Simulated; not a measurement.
# What PBE and CCSD(T) cost for Bi5

Bi5 has 5 atoms, and is taken here with a charge of −1 and with spin multiplicity 1. A run at the CCSD(T)/def2-SVPD level (160 basis functions) needed 1.9 min, on 4 threads of an Arm Neoverse V2, building on an earlier run.

Neighbour distances: Bi–Bi 2.85 Å. Single points, computed with an electronic-structure code. Settings: no search from other starts; core potential; started from an earlier run. Hardware for each run: 4 threads of an Arm Neoverse V2.

| Method | Basis | Energy (hartree) | Correlation energy (hartree) | HOMO–LUMO gap (eV) | Wall time | Notes |
| --- | --- | --- | --- | --- | --- | --- |
| BLYP-D4 | def2-TZVPD (280 functions) | −1073.36486 | – | 1.78 | 5.5 s |  |
| PBE-D4 | def2-TZVPD (280 functions) | −1073.64591 | – | 1.82 | 6.0 s | also forces |
| r²SCAN-D4 | def2-TZVPD (280 functions) | −1073.98158 | – | 1.97 | 11 s |  |
| HF | def2-TZVPD (280 functions) | −1068.01873 | – | 6.11 | 8.0 s |  |
| PBE0-D4 | def2-TZVPD (280 functions) | −1073.50011 | – | 2.91 | 13 s |  |
| ωB97M-V | def2-TZVPD (280 functions) | −1073.10374 | – | 5.79 | 28 s |  |
| MP2 | def2-TZVPD (280 functions) | −1070.24284 | −2.22406 | – | 19 s | 20 frozen orbitals |
| CCSD(T) | def2-SVPD (160 functions) | −1068.65454 | −0.66459 | – | 1.9 min | 20 frozen orbitals |

No ratio to PBE-D4/def2-TZVPD is drawn for the higher levels, since the runs differ in settings.

The CCSD(T)/def2-SVPD run was launched with `dft run in.yaml --threads 4 --pin off --events-out ev --progress --plain --max-ram 4787MiB`.

Times are wall-clock times, each measured once on a shared host, where other jobs can slow it. The times of the program are those of a development build of December 2026. The results hold for the settings shown, and need not be converged.
